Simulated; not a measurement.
GaBr3: results and run times by method

GaBr3 has 4 atoms, and is taken here with a charge of −1 and with spin multiplicity 2. A run at the PBE0-D4/def2-TZVPD level (225 basis functions) needed 18 s, on 2 threads of an AMD EPYC 7R13 (Zen 3), building on an earlier run. Every run below took under a minute.

Neighbour distances: Ga–Br 2.28 Å. Single points, computed with an electronic-structure code. Settings: def2-TZVPD (225 functions); unrestricted; no search from other starts; started from an earlier run. Each one ran with 2 threads of an AMD EPYC 7R13 (Zen 3).

Method     Energy (hartree)  Wall time
PBE-D4     −9646.09204       8.0 s
r²SCAN-D4  −9647.48255       19 s
PBE0-D4    −9646.39556       18 s

No ratio to PBE-D4 is drawn for r²SCAN-D4 or PBE0-D4, because of a start from an earlier run. The highest filled level lies above zero in at least one run, where the extra charge is then held only by the finite basis.

The PBE0-D4 run was launched with:
    dft run in.yaml --threads 2 --pin off --events-out ev --progress --plain --max-ram 32768MiB --backend cpu

Times are wall-clock times, each measured once on a shared host, where other jobs can slow it. The times of the program are those of a development build of December 2026. The results hold for the settings shown, and need not be converged.
